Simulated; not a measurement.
C3H5FMg: results and run times by method

C3H5FMg has 10 atoms, and is taken here as neutral and with spin multiplicity 3, which need not be its ground state. A run at the PBE0/def2-TZVPD level (231 basis functions) took 21 s, on 2 threads of an Arm Neoverse V1.

Neighbour distances: Mg–F 1.78 Å, Mg–C 2.08 Å, C–C 1.35 to 1.50 Å, C–H 1.11 to 1.12 Å. Single point, run with an electronic-structure code. Settings: def2-TZVPD (231 functions); unrestricted. PBE0 took 21 s on 2 threads of an Arm Neoverse V1. Result: energy −416.88152 hartree.

Another geometry was used too. Neighbour distances: Mg–F 1.72 Å, Mg–C 2.05 Å, C–C 1.32 to 1.49 Å, C–H 1.08 to 1.10 Å. Single point, computed with an electronic-structure code. Settings: def2-SVP (99 functions); unrestricted; no search from other starts. r²SCAN-D4 took 6.0 s on 2 threads of an Arm Neoverse V1. Result: energy −416.75860 hartree.

The PBE0/def2-TZVPD run was launched with:
    dft run input.yaml --threads 2 --pin off --max-ram 4350MiB --events-out events.jsonl --progress --plain --runs-dir runs

Times are wall-clock times, each measured once on a host shared with other jobs, which makes it rough. The program was a development build of December 2026, and later builds may differ in speed. Unless noted, its times include a search for a lower state from other starts. The results hold for the settings shown, and need not be converged.
